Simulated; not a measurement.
# The cost of calculations on C2H10BN

C2H10BN has 14 atoms, and is taken here as neutral and with spin multiplicity 1. A run at the CCSD(T)/def2-TZVPP level (264 basis functions) took 2.4 min, on 4 threads of an Arm Neoverse V1.

Neighbour distances: C–N 1.44 Å, B–N 1.56 Å, C–H 1.09 to 1.10 Å, B–H 1.20 to 1.38 Å. The geometry comes from a search for a transition state. Single points, computed with an electronic-structure code. Each run used 4 threads of an Arm Neoverse V1.

| Method | Basis | Energy (hartree) | Correlation energy (hartree) | HOMO–LUMO gap (eV) | Wall time | Notes |
| --- | --- | --- | --- | --- | --- | --- |
| LDA | def2-TZVPP (264 functions) | −160.28999 | – | – | 1.2 s |  |
| PBE-D4 | def2-TZVPP (264 functions) | −161.59612 | – | – | 1.9 s |  |
| B97M-V | def2-TZVPP (264 functions) | −161.81993 | – | – | 8.5 s |  |
| r²SCAN-D4 | def2-TZVPP (264 functions) | −161.71927 | – | – | 3.4 s |  |
| HF | STO-3G (30 functions) | −158.62339 | – | – | 0.10 s |  |
| B3LYP-D4 | def2-TZVPP (264 functions) | −161.85104 | – | – | 2.2 s |  |
| PBE0-D4 | def2-TZVPP (264 functions) | −161.62335 | – | 7.13 | 2.5 s |  |
| ωB97M-V | def2-TZVPP (264 functions) | −161.71500 | – | – | 8.0 s |  |
| PBE-QIDH | def2-TZVPP (264 functions) | −161.59409 | – | – | 6.5 s | 4 frozen orbitals |
| MP2 | def2-QZVPP (528 functions) | −161.43657 | −0.77323 | – | 39 s | 4 frozen orbitals |
| RPA@PBE | def2-TZVPP (264 functions) | −161.85896 | −1.24590 | – | 6.0 s | 4 frozen orbitals |
| CCSD(T) | def2-TZVPP (264 functions) | −161.46037 | −0.80546 | – | 2.4 min | 4 frozen orbitals |

With matching settings and hardware, PBE-QIDH/def2-TZVPP took about 3.4 times as long as PBE-D4/def2-TZVPP, RPA@PBE/def2-TZVPP about 3.1 times and CCSD(T)/def2-TZVPP about 76 times. No ratio to PBE-D4/def2-TZVPP is drawn for MP2/def2-QZVPP, since the runs differ in settings.

The CCSD(T)/def2-TZVPP run was launched with `dft run in.yaml --threads 4 --pin off --events-out ev --progress --plain --max-ram 9574MiB`.

Times are wall-clock times, each measured once on a host shared with other jobs, which makes it rough. The program was a development build of December 2026, and later builds may differ in speed. Unless noted, its times include a search for a lower state from other starts. The results hold for the settings shown, and need not be converged.
